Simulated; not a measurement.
# CuB2O4 at 7 levels of theory: results, times and hardware

CuB2O4 (SMILES O=B[O][Cu-][O]B=O) has 7 atoms, and is taken here with a charge of −1 and with spin multiplicity 1. A run at the PBE0-D4/def2-SVPD level (166 basis functions) needed 1.2 s, on 8 threads of an Arm Neoverse V2. Every run below took under ten seconds.

Neighbour distances: Cu–O 1.83 Å, B–O 1.24 to 1.28 Å. Single points, computed with an electronic-structure code. Each run used 8 threads of an Arm Neoverse V2.

| Method | Basis | Energy (hartree) | Wall time | Notes |
| --- | --- | --- | --- | --- |
| LDA | def2-TZVPPD | −1986.23826 | 1.2 s |  |
| PBE-D4 | def2-TZVPPD | −1991.03070 | 1.9 s |  |
| r²SCAN-D4 | def2-TZVPPD | −1991.46426 | 3.4 s |  |
| B3LYP-D4 | def2-TZVPPD | −1991.72156 | 2.9 s |  |
| PBE0-D4 | def2-SVPD (166 functions) | −1990.39667 | 1.2 s |  |
| ωB97M-V | def2-TZVPPD | −1991.47679 | 8.3 s |  |
| B2PLYP | def2-TZVPPD | −1991.15660 | 5.8 s | 15 frozen orbitals |

At the same numerical settings on the same kind of machine, r²SCAN-D4/def2-TZVPPD took about 1.8 times as long as PBE-D4/def2-TZVPPD, ωB97M-V/def2-TZVPPD about 4.3 times and B2PLYP/def2-TZVPPD about 3.0 times. No ratio to PBE-D4/def2-TZVPPD is drawn for PBE0-D4/def2-SVPD, since the runs differ in settings.

The PBE0-D4/def2-SVPD run was launched with `dft run input.yaml --threads 8 --pin off --max-ram 22528MiB --backend cpu --events-out ev --progress --plain --runs-dir out`.

Each time is the wall time of a single run on a host shared with other jobs, which makes it rough. The times of the program are those of a development build of December 2026. Unless noted, its times include a search for a lower state from other starts. The results hold for the settings shown, and need not be converged.
